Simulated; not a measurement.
# Timings for Zr4B4: PBE, CCSD(T) and more

Zr4B4 has 8 atoms, and is taken here as neutral and with spin multiplicity 1. A run at the CCSD(T)/def2-SVP level (180 basis functions) needed 4.5 min, on 4 threads of an Arm Neoverse V2, building on an earlier run.

Neighbour distances: Zr–Zr 2.67 to 3.32 Å, Zr–B 2.09 to 2.51 Å, B–B 1.58 to 1.72 Å. Single points, computed with an electronic-structure code. Settings: no search from other starts; core potential; started from an earlier run. Each run used 4 threads of an Arm Neoverse V2.
- PBE-D4 (def2-TZVP, 284 functions; also forces): 8.5 s; energy −287.37972 hartree, HOMO–LUMO gap 0.85 eV, dipole 3.26 D
- r²SCAN-D4 (def2-TZVP, 284 functions): 16 s; energy −287.45302 hartree, HOMO–LUMO gap 0.97 eV
- CAM-B3LYP-D4 (def2-TZVP, 284 functions): 16 s; energy −287.06230 hartree, HOMO–LUMO gap 3.77 eV
- PBE0-D4 (def2-TZVP, 284 functions): 14 s; energy −287.23737 hartree, HOMO–LUMO gap 2.07 eV
- r²SCAN0-D4 (def2-TZVP, 284 functions): 20 s; energy −287.25801 hartree, HOMO–LUMO gap 2.15 eV
- CCSD(T) (def2-SVP, 180 functions; 4 frozen orbitals): 4.5 min; energy −285.88022 hartree, correlation energy −1.60978 hartree

No ratio to PBE-D4/def2-TZVP is drawn for the higher levels, since the runs differ in settings. The T1 diagnostic reaches 0.059, so coupled cluster is less dependable here than usual.

The CCSD(T)/def2-SVP run was launched with `dft run in.yaml --threads 4 --pin off --events-out ev --progress --plain --max-ram 4787MiB`.

Times are wall-clock times, each measured once on a shared host, where other jobs can slow it. The times of the program are those of a development build of December 2026. The results hold for the settings shown, and need not be converged.
